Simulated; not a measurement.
# What r²SCAN and CCSD(T) cost for C5H5BrN2

C5H5BrN2 (SMILES Cc1cncc(Br)n1) has 13 atoms, and is taken here as neutral and with spin multiplicity 1. A run at the CCSD(T)/def2-SVP level (155 basis functions) needed 2.0 min, on 2 threads of an Arm Neoverse V1. Every run below took under five minutes.

Neighbour distances: C–Br 1.91 Å, C–N 1.32 to 1.34 Å, C–C 1.40 to 1.50 Å, C–H 1.10 Å. Single points, computed with an electronic-structure code. Hardware for each run: 2 threads of an Arm Neoverse V1.

| Method | Basis | Energy (hartree) | Correlation energy (hartree) | Wall time | Notes |
| --- | --- | --- | --- | --- | --- |
| MP2 | def2-TZVPP (335 functions) | −2875.12598 | −1.46643 | 25 s | 16 frozen orbitals |
| CCSD(T) | def2-SVP (155 functions) | −2874.29710 | −1.29017 | 2.0 min | 16 frozen orbitals |

No ratio is drawn from the two times, since the runs differ in settings.

Another geometry was used too. Neighbour distances: C–Br 1.90 Å, C–N 1.31 to 1.33 Å, C–C 1.39 to 1.49 Å, C–H 1.08 to 1.09 Å. Single point, run with an electronic-structure code. Settings: def2-SVP (155 functions); no search from other starts. r²SCAN-D4 took 4.5 s on 2 threads of an Arm Neoverse V1. Result: energy −2876.48081 hartree, HOMO–LUMO gap 3.91 eV.

The CCSD(T)/def2-SVP run was launched with `dft run input.yaml --threads 2 --pin off --max-ram 5220MiB --events-out events.jsonl --progress --plain --runs-dir runs`.

Each time is the wall time of a single run on a host shared with other jobs, which makes it rough. The times of the program are those of a development build of December 2026. Unless noted, its times include a search for a lower state from other starts. The results hold for the settings shown, and need not be converged.
